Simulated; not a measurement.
# C4H5FO4 at 3 levels of theory: results, times and hardware

C4H5FO4 (SMILES CC(F)OC(=O)OC=O) has 14 atoms, and is taken here as neutral and with spin multiplicity 1. A run at the CCSD(T)/def2-SVP level (151 basis functions) needed 69 s, on 4 threads of an Arm Neoverse V1.

Neighbour distances: C–F 1.37 Å, C–O 1.19 to 1.42 Å, C–C 1.51 Å, C–H 1.10 to 1.11 Å. Single points, computed with an electronic-structure code. Hardware for each run: 4 threads of an Arm Neoverse V1.
- MP2 (def2-TZVPP, 349 functions; 9 frozen orbitals): 11 s; energy −555.33682 hartree, correlation energy −1.80714 hartree
- CCSD(T) (def2-SVP, 151 functions; 9 frozen orbitals): 69 s; energy −554.37924 hartree, correlation energy −1.51378 hartree

No cost ratio is given, since the runs differ in settings.

Another geometry was used too. Neighbour distances: C–F 1.37 Å, C–O 1.18 to 1.41 Å, C–C 1.51 Å, C–H 1.09 to 1.10 Å. Single point, run with an electronic-structure code. Settings: def2-SVP (151 functions); no search from other starts. r²SCAN-D4 took 2.2 s on 4 threads of an Arm Neoverse V1. Result: energy −555.49625 hartree.

The CCSD(T)/def2-SVP run was launched with `dft run input.yaml --threads 4 --pin off --max-ram 7830MiB --events-out events.jsonl --progress --plain --runs-dir runs`.

Times are wall-clock times, each measured once on a host shared with other jobs, which makes it rough. The program was a development build of December 2026, and later builds may differ in speed. Unless noted, its times include a search for a lower state from other starts. Results belong to these settings; their convergence is not shown here.
